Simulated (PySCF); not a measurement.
# What PBE and CCSD(T) cost for C3H3NiO3P

C3H3NiO3P has 11 atoms, and is taken here as neutral and with spin multiplicity 1. A run at the CCSD(T)/def2-SVP level (148 basis functions) finished in 6.6 min in PySCF, on 4 threads of an Arm Neoverse V1.

Neighbour distances: Ni–P 2.21 Å, Ni–C 1.80 Å, C–O 1.14 Å, P–H 1.41 Å. Single points, computed with PySCF 2.14.0. Settings: def2-TZVPP (334 functions); density fitting. Each run used 4 threads of an Intel Xeon Platinum 8259CL (Cascade Lake).

| Method | Energy (hartree) | HOMO–LUMO gap (eV) | Dipole (D) | Wall time | Notes |
| --- | --- | --- | --- | --- | --- |
| PBE-D4 | −2191.00958 | 3.87 | 2.86 | 97 s |  |
| SVWN5 | −2185.24195 | 3.86 | 3.05 | 66 s |  |
| r²SCAN-D4 | −2191.54459 | 4.19 | 3.00 | 1.7 min |  |
| B3LYP-D4 | −2191.79949 | 5.48 | 2.81 | 56 s |  |
| PBE0-D4 | −2190.96720 | 5.96 | 2.83 | 48 s |  |
| ωB97M-V | −2191.51240 | 10.17 | 2.59 | 2.5 min |  |
| PBE-QIDH | −2190.75886 | – | – | 32 s | 16 frozen orbitals |

At the same numerical settings on the same kind of machine, r²SCAN-D4 took about as long as PBE-D4, ωB97M-V about 1.6 times as long and PBE-QIDH about 0.33 times as long. A ratio under one can come from fewer iterations or a quieter host.

Neighbour distances: Ni–P 2.21 Å, Ni–C 1.80 Å, C–O 1.14 Å, P–H 1.41 Å. Single points, computed with PySCF 2.14.0. Settings: density fitting. Each run used 4 threads of an Arm Neoverse V1.

| Method | Basis | Energy (hartree) | Correlation energy (hartree) | Wall time | Notes |
| --- | --- | --- | --- | --- | --- |
| MP2 | def2-TZVPP (334 functions) | −2189.65180 | −2.08647 | 18 s | 20 frozen orbitals |
| CCSD(T) | def2-SVP (148 functions) | −2188.38920 | −1.56858 | 6.6 min | 20 frozen orbitals |

No ratio is drawn from the two times, since the runs differ in settings.

The CCSD(T)/def2-SVP run was launched with `python input.py`.

Each time is the wall time of a single run on a shared host, where other jobs can slow it. Results belong to these settings; their convergence is not shown here.
